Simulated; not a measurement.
# Li3SbS3: results and run times by method

The system is a periodic cell of composition Li3SbS3. A run at the r²SCAN level (28 atoms, 4×4×4 k mesh) needed 3.6 min, on 1 thread of an Arm Neoverse V1. Every run below took under five minutes.

Cell: 28 atoms, space group P2_13, edges of 8.296 Å, angles of 90°, 20.39 Å³ per atom. Single points with forces, stress, populations, fields on a grid and field gradients, run with an electronic-structure code. Settings: a 4×4×4 k mesh; no spin polarisation. Each one ran with 1 thread of an Arm Neoverse V1.
- PBE (plane waves to 420 eV with PAW): 2.1 min; gap 2.29 eV, pressure 0.0 GPa, largest force 0.075 eV/Å
- r²SCAN (plane waves to 500 eV with PAW): 3.6 min; gap 2.61 eV, pressure −0.6 GPa, largest force 0.351 eV/Å

No ratio is drawn from the two times, since the runs differ in settings.

The r²SCAN run was launched with `dft run input.yaml --threads 1 --pin off --max-ram 2560MiB --backend cpu --events-out ev --progress --plain --runs-dir out`.

Each time is the wall time of a single run on a host shared with other jobs, which makes it rough. The times of the program are those of a development build of December 2026. Gaps are read on the k mesh, which can miss the band edges. The results hold for the settings shown, and need not be converged.
